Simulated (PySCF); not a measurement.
# C4H7O2S: results and run times by method

C4H7O2S (SMILES C=CCCS(=O)[O-]) has 14 atoms, and is taken here with a charge of −1 and with spin multiplicity 1. A TDDFT calculation at the PBE0/def2-SVPD level (209 basis functions) finished in 39 s in PySCF, on 1 thread of an Intel Xeon at 2.7 GHz. Every run below took under a minute.

Neighbour distances: S–O 1.49 Å, C–S 1.95 Å, C–C 1.32 to 1.52 Å, C–H 1.08 to 1.10 Å. TDDFT calculations with polarisability, run with PySCF 2.14.0 (with in-house routines). Settings: density fitting. Each run used 1 thread of an Intel Xeon at 2.7 GHz.
- PBE0 (def2-SVPD, 209 functions; 6 singlets and 2 triplets): 39 s; lowest singlet excitation 3.49 eV, HOMO–LUMO gap 4.25 eV
- ωB97X-D (IGLO-II, 209 functions; 6 singlets and 2 triplets): 55 s; lowest singlet excitation 4.37 eV, HOMO–LUMO gap 7.58 eV

No cost ratio is given, since the runs differ in settings.

Each time is the wall time of a single run on a host shared with other jobs, which makes it rough. Results belong to these settings; their convergence is not shown here.
